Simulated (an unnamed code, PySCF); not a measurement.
# The cost of calculations on C4H4N2

C4H4N2 (SMILES C=CN=CC#N) has 10 atoms, and is taken here as neutral and with spin multiplicity 1. A TDDFT calculation at the PBE0/def2-SVPD level (152 basis functions) needed 11 s in PySCF, on 1 thread of an Arm Neoverse V2.

Neighbour distances: C–N 1.15 to 1.37 Å, C–C 1.33 to 1.42 Å, C–H 1.08 to 1.09 Å. TDDFT calculations with polarisability, computed with PySCF 2.14.0 (with in-house routines). Settings: def2-SVPD (152 functions); density fitting.
- B97-D (6 singlets; Tamm–Dancoff): 22 s on 1 thread of an Arm Neoverse N1; lowest singlet excitation 3.63 eV, HOMO–LUMO gap 3.39 eV
- PBE0 (6 singlets and 2 triplets; also fields on a grid): 11 s on 1 thread of an Arm Neoverse V2; lowest singlet excitation 3.96 eV, HOMO–LUMO gap 5.25 eV

No cost ratio is given, since the runs differ in hardware and settings.

Neighbour distances: C–N 1.15 to 1.37 Å, C–C 1.33 to 1.42 Å, C–H 1.08 to 1.09 Å. Single point, computed with the unnamed code. Settings: def2-SVP (104 functions); no search from other starts; r²SCAN-D4 on 4 threads of an Arm Neoverse N1. Result: energy −263.90936 hartree.

The r²SCAN-D4/def2-SVP run was launched with `dft run input.yaml --threads 4 --pin off --max-ram 8700MiB --events-out events.jsonl --progress --plain --runs-dir runs`.

Times are wall-clock times, each measured once on a shared host, where other jobs can slow it. The results hold for the settings shown, and need not be converged.
